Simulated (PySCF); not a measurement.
# Si4N6H6F4 at 2 levels of theory: results, times and hardware

Si4N6H6F4 has 20 atoms, and is taken here as neutral and with spin multiplicity 1. An NMR calculation at the PBE0/pcSseg-1 level (296 basis functions) needed 56 s in PySCF, on 2 threads of an AMD EPYC 9R45 (Zen 5). Every run below took under five minutes.

Neighbour distances: Si–F 1.61 Å, Si–N 1.73 to 1.75 Å, N–H 1.02 Å. NMR calculations, run with PySCF 2.14.0 (with in-house routines). Settings: pcSseg-1 (296 functions); density fitting. Each run used 2 threads of an AMD EPYC 9R45 (Zen 5).

| Method | Mean H shielding (ppm) | HOMO–LUMO gap (eV) | Wall time | Notes |
| --- | --- | --- | --- | --- |
| PBE0 | 30.18 | 7.73 | 56 s | also field gradients and fields on a grid |
| ωB97X-D | 30.33 | 11.54 | 63 s |  |

No ratio is drawn from the two times, since the runs differ in settings.

Each time is the wall time of a single run on a host shared with other jobs, which makes it rough. Results belong to these settings; their convergence is not shown here.
